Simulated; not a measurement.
# What HF and r²SCAN cost for C2H7Al2

C2H7Al2 has 11 atoms, and is taken here with a charge of +1 and with spin multiplicity 1. A run at the r²SCAN-D4/def2-SVP level (99 basis functions) finished in 1.6 s, on 2 threads of an Arm Neoverse V2. Every run below took under ten seconds.

Neighbour distances: Al–Al 2.79 Å, Al–C 1.96 to 2.02 Å, Al–H 1.53 to 1.66 Å, C–H 1.10 Å. Single points, run with an electronic-structure code. Each run used 2 threads of an Arm Neoverse V2.

| Method | Basis | Energy (hartree) | Wall time | Notes |
| --- | --- | --- | --- | --- |
| r²SCAN-D4 | def2-SVP (99 functions) | −564.69346 | 1.6 s | no search from other starts |
| HF | STO-3G (35 functions) | −556.77913 | 0.10 s |  |

No cost ratio is given, since the runs differ in settings.

The r²SCAN-D4/def2-SVP run was launched with `dft run input.yaml --threads 2 --pin off --max-ram 4350MiB --events-out events.jsonl --progress --plain --runs-dir runs`.

Each time is the wall time of a single run on a shared host, where other jobs can slow it. The times of the program are those of a development build of December 2026. Unless noted, its times include a search for a lower state from other starts. The results hold for the settings shown, and need not be converged.
